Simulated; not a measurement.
# What PBE and CCSD(T) cost for CH3ClFSi

CH3ClFSi has 7 atoms, and is taken here with a charge of +1 and with spin multiplicity 1. A run at the CCSD(T)/def2-TZVPP level (188 basis functions) took 69 s, on 2 threads of an Arm Neoverse V1. Every run below took under five minutes.

Neighbour distances: C–Cl 1.63 Å, Si–C 1.96 Å, C–F 1.27 Å, Si–H 1.47 to 1.48 Å. Single points, run with an electronic-structure code. Settings: def2-TZVPP (188 functions). Each run used 2 threads of an Arm Neoverse V1.
- PBE-D4: 2.4 s; energy −888.69488 hartree
- r²SCAN-D4: 6.0 s; energy −889.04945 hartree
- B3LYP-D4: 3.2 s; energy −889.21348 hartree
- PBE0-D4: 3.4 s; energy −888.75476 hartree, HOMO–LUMO gap 5.80 eV
- ωB97M-V: 12 s; energy −889.08123 hartree
- CCSD(T) (12 frozen orbitals): 69 s; energy −887.99681 hartree, correlation energy −0.76586 hartree

With matching settings and hardware, r²SCAN-D4 took about 2.6 times as long as PBE-D4, ωB97M-V about 4.9 times and CCSD(T) about 29 times.

The CCSD(T) run was launched with `dft run in.yaml --threads 2 --pin off --events-out ev --progress --plain --max-ram 4352MiB`.

Each time is the wall time of a single run on a host shared with other jobs, which makes it rough. The program was a development build of December 2026, and later builds may differ in speed. Unless noted, its times include a search for a lower state from other starts. Results belong to these settings; their convergence is not shown here.
